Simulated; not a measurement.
# Timings for C6H8BN: r²SCAN, CCSD(T) and more

C6H8BN (SMILES Bc1cccc(N)c1) has 16 atoms, and is taken here as neutral and with spin multiplicity 1. A run at the CCSD(T)/def2-SVP level (152 basis functions) finished in 1.8 min, on 2 threads of an Intel Xeon at 2.5 GHz (Skylake/Cascade Lake). Every run below took under five minutes.

Neighbour distances include: C–N 1.39 Å, C–C 1.40 to 1.42 Å, B–C 1.54 Å, N–H 1.02 Å. Single points, run with an electronic-structure code. Each one ran with 2 threads of an Intel Xeon at 2.5 GHz (Skylake/Cascade Lake).
- MP2 (def2-TZVPP, 360 functions; 8 frozen orbitals): 48 s; energy −312.35513 hartree, correlation energy −1.25734 hartree
- CCSD(T) (def2-SVP, 152 functions; 8 frozen orbitals): 1.8 min; energy −311.89116 hartree, correlation energy −1.13251 hartree

No cost ratio is given, since the runs differ in settings.

Another geometry was used too. Neighbour distances include: C–N 1.38 Å, C–C 1.38 to 1.40 Å, B–C 1.54 Å, N–H 1.01 Å. Single point, computed with an electronic-structure code. Settings: def2-SVP (152 functions); no search from other starts. r²SCAN-D4 took 6.3 s on 2 threads of an Intel Xeon at 2.5 GHz (Skylake/Cascade Lake). Result: energy −312.62475 hartree, HOMO–LUMO gap 2.78 eV.

The CCSD(T)/def2-SVP run was launched with `dft run input.yaml --threads 2 --pin off --max-ram 5220MiB --events-out events.jsonl --progress --plain --runs-dir runs`.

Each time is the wall time of a single run on a shared host, where other jobs can slow it. The times of the program are those of a development build of December 2026. Unless noted, its times include a search for a lower state from other starts. The results hold for the settings shown, and need not be converged.
